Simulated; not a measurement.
# ScAl15N16 at 2 levels of theory: results, times and hardware

The system is a periodic cell of composition ScAl15N16. A run at the HSE06 level (96 atoms, 1×1×1 k mesh) took 47 s, on one NVIDIA H100 GPU and 2 threads of an AMD EPYC 7R13 (Zen 3).

Cell: 96 atoms, space group P1, edges of 9.491, 10.959 and 9.922 Å, angles of 90°, 10.75 Å³ per atom. Single points with forces, populations and analysis of states, run with an electronic-structure code. Settings: plane waves to 420 eV with PAW; a 1×1×1 k mesh; no spin polarisation. Hardware for each run: one NVIDIA H100 GPU and 2 threads of an AMD EPYC 7R13 (Zen 3).

| Method | Gap (eV) | Largest force (eV/Å) | Wall time |
| --- | --- | --- | --- |
| PBE | 3.65 | 4.162 | 7.3 s |
| HSE06 | 4.97 | 4.158 | 47 s |

No ratio is drawn from the two times, because of a GPU on a shared host. The gap is 1.32 eV wider with HSE06 than with PBE. The forces show that the atoms are well away from equilibrium.

The HSE06 run was launched with `dft run in.yaml --threads 2 --pin off --max-ram 20900MiB --runs-dir r --events-out ev --progress --plain --backend cuda --devices 0, --max-vram 18GiB`.

Each time is the wall time of a single run on a shared host, where other jobs can slow it. Other jobs may have used the GPU too. The times of the program are those of a development build of December 2026. Gaps are read on the k mesh, which can miss the band edges. The results hold for the settings shown, and need not be converged.
